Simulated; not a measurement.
What PBE and PBE0 cost for Al6As

Al6As has 7 atoms, and is taken here with a charge of −1 and with spin multiplicity 1. A run at the PBE0-D4/def2-TZVPD level (312 basis functions) finished in 18 s, on 4 threads of an Arm Neoverse V2. Every run below took under a minute.

Neighbour distances: Al–As 2.44 to 2.57 Å, Al–Al 2.56 to 3.01 Å. Single points, computed with an electronic-structure code. Settings: def2-TZVPD (312 functions); no search from other starts. Each one ran with 4 threads of an Arm Neoverse V2.

Method        Energy (hartree)  HOMO–LUMO gap (eV)  Wall time  Notes
PBE-D4        −3689.53525       0.13                8.0 s      started from an earlier run
CAM-B3LYP-D4  −3690.70786       2.88                32 s       started from an earlier run
PBE0-D4       −3689.70571       1.21                18 s

No ratio to PBE-D4 is drawn for CAM-B3LYP-D4 or PBE0-D4, because of different settings or a start from an earlier run.

The PBE0-D4 run was launched with:
    dft run in.yaml --threads 4 --pin off --events-out ev --progress --plain --max-ram 4787MiB

Times are wall-clock times, each measured once on a host shared with other jobs, which makes it rough. The program was a development build of December 2026, and later builds may differ in speed. Results belong to these settings; their convergence is not shown here.
